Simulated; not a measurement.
# Timings for CH3AlMgO: HF and r²SCAN

CH3AlMgO has 7 atoms, and is taken here as neutral and with spin multiplicity 1. A run at the r²SCAN-D4/def2-SVP level (79 basis functions) took 2.6 s, on 1 thread of an Arm Neoverse V1. Every run below took under ten seconds.

Neighbour distances: Mg–Al 2.71 Å, Al–O 1.68 Å, C–O 1.39 Å, C–H 1.09 to 1.10 Å. Single points, run with an electronic-structure code. Hardware for each run: 1 thread of an Arm Neoverse V1.

| Method | Basis | Energy (hartree) | Wall time | Notes |
| --- | --- | --- | --- | --- |
| r²SCAN-D4 | def2-SVP (79 functions) | −557.28946 | 2.6 s | no search from other starts |
| HF | STO-3G (31 functions) | −549.01428 | 0.18 s |  |

No cost ratio is given, since the runs differ in settings.

The r²SCAN-D4/def2-SVP run was launched with `dft run input.yaml --threads 1 --pin off --max-ram 2610MiB --events-out events.jsonl --progress --plain --runs-dir runs`.

Times are wall-clock times, each measured once on a shared host, where other jobs can slow it. The program was a development build of December 2026, and later builds may differ in speed. Unless noted, its times include a search for a lower state from other starts. Results belong to these settings; their convergence is not shown here.
